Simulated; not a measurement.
# What PBE and BHLYP cost for TiNH5O2ClF

TiNH5O2ClF has 11 atoms, and is taken here as neutral and with spin multiplicity 1. A geometry optimisation at the BHLYP/def2-SVP level (130 basis functions) needed 27 s, on 4 threads of an Arm Neoverse V1.

Neighbour distances at the start include: Ti–Cl 2.21 Å, Ti–O 1.75 Å, Ti–N 2.00 Å, F–H 0.93 Å. No bond of normal length joins TiNH4O2Cl and HF, which come within 2.19 Å. Geometry optimisation, run with an electronic-structure code. Settings: def2-SVP (130 functions). BHLYP took 27 s on 4 threads of an Arm Neoverse V1. Result: energy −1617.24911 hartree, dipole 2.62 D.

Neighbour distances at the start include: Ti–Cl 2.35 Å, Ti–O 1.79 to 1.80 Å, Ti–N 1.86 Å, F–H 0.94 Å. No bond of normal length joins TiNH4O2Cl and HF, which come within 2.29 Å. Geometry optimisation, run with an electronic-structure code. Settings: def2-SVP (130 functions). PBE took 31 s on 4 threads of an Arm Neoverse V1. Result: energy −1616.73353 hartree, dipole 2.69 D.

The BHLYP run was launched with `dft run input.yaml --threads 4 --pin off --max-ram 5120MiB --backend cpu --events-out ev --progress --plain --runs-dir out`.

Times are wall-clock times, each measured once on a host shared with other jobs, which makes it rough. The times of the program are those of a development build of December 2026. Unless noted, its times include a search for a lower state from other starts. The results hold for the settings shown, and need not be converged.
